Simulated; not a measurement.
# The cost of calculations on C3H7FO2S2

C3H7FO2S2 (SMILES CSC(F)S(C)(=O)=O) has 15 atoms, and is taken here as neutral and with spin multiplicity 1. A run at the CCSD(T)/def2-SVP level (155 basis functions) needed 56 s, on 4 threads of an Arm Neoverse V1. Every run below took under a minute.

Neighbour distances: S–O 1.48 Å, C–S 1.79 to 1.89 Å, C–F 1.38 Å, C–H 1.10 to 1.11 Å. Single points, run with an electronic-structure code. Each one ran with 4 threads of an Arm Neoverse V1.

| Method | Basis | Energy (hartree) | Correlation energy (hartree) | Wall time | Notes |
| --- | --- | --- | --- | --- | --- |
| MP2 | def2-TZVPP (368 functions) | −1163.63244 | −1.61534 | 13 s | 16 frozen orbitals |
| CCSD(T) | def2-SVP (155 functions) | −1162.59702 | −1.35967 | 56 s | 16 frozen orbitals |

No ratio is drawn from the two times, since the runs differ in settings.

Another geometry was used too. Neighbour distances: S–O 1.43 Å, C–S 1.79 to 1.86 Å, C–F 1.36 Å, C–H 1.08 to 1.09 Å. Single point, computed with an electronic-structure code. Settings: def2-SVP (155 functions); no search from other starts. r²SCAN-D4 took 2.5 s on 4 threads of an Arm Neoverse V1. Result: energy −1164.36014 hartree.

The CCSD(T)/def2-SVP run was launched with `dft run input.yaml --threads 4 --pin off --max-ram 7830MiB --events-out events.jsonl --progress --plain --runs-dir runs`.

Each time is the wall time of a single run on a shared host, where other jobs can slow it. The times of the program are those of a development build of December 2026. Unless noted, its times include a search for a lower state from other starts. The results hold for the settings shown, and need not be converged.
